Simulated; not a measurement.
# Timings for C3H2BrClN2: r²SCAN and PBE0

C3H2BrClN2 (SMILES Clc1nc(Br)c[nH]1) has 9 atoms, and is taken here as neutral and with spin multiplicity 3, which need not be its ground state. A run at the PBE0/def2-SVPD level (184 basis functions) finished in 70 s, on 2 threads of an AMD EPYC (Zen 3).

Neighbour distances include: C–Br 1.88 Å, C–Cl 1.72 Å, C–N 1.32 to 1.39 Å, C–C 1.39 Å. Single point, run with an electronic-structure code. Settings: def2-SVPD (184 functions); unrestricted. PBE0 took 70 s on 2 threads of an AMD EPYC (Zen 3). Result: energy −3257.92501 hartree.

Another geometry was used too. Neighbour distances include: C–Br 1.86 Å, C–Cl 1.69 Å, C–N 1.30 to 1.37 Å, C–C 1.37 Å. Single point, computed with an electronic-structure code. Settings: def2-SVP (130 functions); unrestricted; no search from other starts. r²SCAN-D4 took 15 s on 2 threads of an AMD EPYC (Zen 3). Result: energy −3258.43874 hartree.

The PBE0/def2-SVPD run was launched with `dft run input.yaml --threads 2 --pin off --max-ram 5220MiB --events-out events.jsonl --progress --plain --runs-dir runs`.

Each time is the wall time of a single run on a host shared with other jobs, which makes it rough. The program was a development build of December 2026, and later builds may differ in speed. Unless noted, its times include a search for a lower state from other starts. The results hold for the settings shown, and need not be converged.
